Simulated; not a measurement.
How long does CCSD(T) take for C5H7NO2Si?

C5H7NO2Si (SMILES O[SiH2]Oc1ccccn1) has 16 atoms, and is taken here as neutral and with spin multiplicity 3, which need not be its ground state. A run at the CCSD(T)/def2-SVP level (165 basis functions) finished in 7.0 min, on 4 threads of an Arm Neoverse V1. Every run below took under ten minutes.

Neighbour distances include: Si–O 1.65 to 1.73 Å, C–O 1.33 Å, C–N 1.30 to 1.39 Å, C–C 1.36 to 1.49 Å. Single points, computed with an electronic-structure code. Settings: unrestricted. Each one ran with 4 threads of an Arm Neoverse V1.

Method   Basis                       Energy (hartree)  Correlation energy (hartree)  Wall time  Notes
MP2      def2-TZVPP (388 functions)  −688.20461        −1.50800                      62 s       13 frozen orbitals
CCSD(T)  def2-SVP (165 functions)    −687.45517        −1.33032                      7.0 min    13 frozen orbitals

No ratio is drawn from the two times, since the runs differ in settings. ⟨S²⟩ of the unrestricted determinant reaches 2.20, against 2.00 for a pure spin state.

Another geometry was used too. Neighbour distances include: Si–O 1.65 to 1.71 Å, C–O 1.34 Å, C–N 1.34 Å, C–C 1.39 to 1.41 Å. Single point, computed with an electronic-structure code. Settings: def2-SVPD (246 functions); unrestricted. PBE0 took 47 s on 4 threads of an Arm Neoverse V1. Result: energy −688.45049 hartree.

The CCSD(T)/def2-SVP run was launched with:
    dft run input.yaml --threads 4 --pin off --max-ram 7830MiB --events-out events.jsonl --progress --plain --runs-dir runs

Times are wall-clock times, each measured once on a host shared with other jobs, which makes it rough. The times of the program are those of a development build of December 2026. Unless noted, its times include a search for a lower state from other starts. Results belong to these settings; their convergence is not shown here.
